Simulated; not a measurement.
# GaSiH3O: results and run times by method

GaSiH3O has 6 atoms, and is taken here as neutral and with spin multiplicity 1. A run at the CCSD(T)/def2-TZVPP level (163 basis functions) finished in 30 s, on 2 threads of an Arm Neoverse V2.

Neighbour distances include: Ga–Si 2.65 Å, Ga–O 1.97 Å, Si–O 1.64 Å, Ga–H 1.57 to 1.85 Å. Single points, computed with an electronic-structure code. Each one ran with 2 threads of an Arm Neoverse V2.
- PBE0 (def2-TZVPD, 164 functions; also forces): 3.6 s; energy −2290.96448 hartree, HOMO–LUMO gap 5.17 eV, dipole 1.53 D
- CCSD(T) (def2-TZVPP, 163 functions; 15 frozen orbitals): 30 s; energy −2289.46487 hartree, correlation energy −0.62753 hartree

No ratio is drawn from the two times, since the runs differ in settings.

The CCSD(T)/def2-TZVPP run was launched with `dft run input.yaml --threads 2 --pin off --max-ram 4350MiB --events-out events.jsonl --progress --plain --runs-dir runs`.

Times are wall-clock times, each measured once on a host shared with other jobs, which makes it rough. The times of the program are those of a development build of December 2026. Unless noted, its times include a search for a lower state from other starts. Results belong to these settings; their convergence is not shown here.
